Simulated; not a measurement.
# How long does r²SCAN take for CH3CuO?

CH3CuO has 6 atoms, and is taken here as neutral and with spin multiplicity 1. A run at the r²SCAN-D4/def2-SVP level (74 basis functions) took 1.3 s, on 2 threads of an Arm Neoverse V1.

Neighbour distances include: Cu–C 1.89 Å, C–O 1.30 Å, Cu–H 1.50 Å, O–H 0.98 Å. Single points, run with an electronic-structure code. Each run used 2 threads of an Arm Neoverse V1.
- r²SCAN-D4 (def2-SVP, 74 functions; no search from other starts): 1.3 s; energy −1755.16566 hartree
- HF (STO-3G, 31 functions): 0.75 s; energy −1733.21387 hartree

No cost ratio is given, since the runs differ in settings.

The r²SCAN-D4/def2-SVP run was launched with `dft run input.yaml --threads 2 --pin off --max-ram 4350MiB --events-out events.jsonl --progress --plain --runs-dir runs`.

Each time is the wall time of a single run on a shared host, where other jobs can slow it. The program was a development build of December 2026, and later builds may differ in speed. Unless noted, its times include a search for a lower state from other starts. The results hold for the settings shown, and need not be converged.
